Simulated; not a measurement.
What LDA and CCSD(T) cost for InSnNH6O

InSnNH6O (SMILES [NH2][InH][SnH2][OH]) has 10 atoms, and is taken here as neutral and with spin multiplicity 1. A run at the CCSD(T)/def2-TZVPP level (246 basis functions) took 6.6 min, on 4 threads of an Arm Neoverse V1. Every run below took under ten minutes.

Neighbour distances include: In–Sn 2.77 Å, Sn–O 1.98 Å, In–N 2.01 Å, Sn–H 1.71 to 1.72 Å. Single points, computed with an electronic-structure code. Settings: core potential. Hardware for each run: 4 threads of an Arm Neoverse V1.

Method      Basis                       Energy (hartree)  Correlation energy (hartree)  HOMO–LUMO gap (eV)  Dipole (D)  Wall time  Notes
LDA         def2-TZVPP (246 functions)  −536.41695        –                             3.54                –           1.4 s
BLYP-D4     def2-TZVPP (246 functions)  −537.97678        –                             3.55                –           2.6 s
B97M-V      def2-TZVPP (246 functions)  −538.06971        –                             3.84                –           11 s
r²SCAN-D4   def2-TZVPP (246 functions)  −538.18182        –                             4.00                2.11        6.0 s      also forces
HSE06-D4    def2-TZVPP (246 functions)  −537.94995        –                             4.70                –           4.2 s
PBE0-D4     def2-TZVPP (246 functions)  −537.96007        –                             5.45                –           3.8 s
r²SCANh-D4  def2-TZVPP (246 functions)  −538.14784        –                             4.72                –           6.5 s
PBE-QIDH    def2-TZVPP (246 functions)  −537.53669        –                             –                   –           7.5 s      10 frozen orbitals
MP2         def2-QZVPP (458 functions)  −536.97488        −1.52538                      –                   –           23 s       10 frozen orbitals
RPA@PBE     def2-TZVPP (246 functions)  −536.99781        −1.63030                      –                   –           9.0 s      10 frozen orbitals
CCSD(T)     def2-TZVPP (246 functions)  −536.57260        −1.13356                      –                   –           6.6 min    10 frozen orbitals

At the same numerical settings on the same kind of machine, PBE-QIDH/def2-TZVPP took about 5.2 times as long as LDA/def2-TZVPP, RPA@PBE/def2-TZVPP about 6.2 times and CCSD(T)/def2-TZVPP about 270 times. No ratio to LDA/def2-TZVPP is drawn for r²SCAN-D4/def2-TZVPP or MP2/def2-QZVPP, since the runs differ in settings.

The CCSD(T)/def2-TZVPP run was launched with:
    dft run in.yaml --threads 4 --pin off --events-out ev --progress --plain --max-ram 10444MiB

Times are wall-clock times, each measured once on a host shared with other jobs, which makes it rough. The times of the program are those of a development build of December 2026. Unless noted, its times include a search for a lower state from other starts. Results belong to these settings; their convergence is not shown here.
